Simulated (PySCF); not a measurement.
# Timings for C2H13NOSi3: B97-2 and PBE0

C2H13NOSi3 (SMILES CN(C)[SiH2][SiH2]O[SiH3]) has 20 atoms, and is taken here as neutral and with spin multiplicity 1. An NMR calculation at the PBE0/pcSseg-1 level (205 basis functions) took 69 s in PySCF, on 1 thread of an Arm Neoverse N1. Every run below took under five minutes.

Neighbour distances include: Si–Si 2.35 Å, Si–O 1.65 to 1.66 Å, Si–N 1.74 Å, C–N 1.44 Å. NMR calculations, run with PySCF 2.14.0 (with in-house routines). Settings: pcSseg-1 (205 functions); density fitting. Hardware for each run: 1 thread of an Arm Neoverse N1.

| Method | Mean C shielding (ppm) | Mean H shielding (ppm) | HOMO–LUMO gap (eV) | Wall time | Notes |
| --- | --- | --- | --- | --- | --- |
| B97-2 | 141.9 | 27.63 | 5.61 | 67 s |  |
| PBE0 | 142.4 | 27.46 | 5.81 | 69 s | also field gradients |

No ratio is drawn from the two times, since the runs differ in settings.

Each time is the wall time of a single run on a host shared with other jobs, which makes it rough. The results hold for the settings shown, and need not be converged.
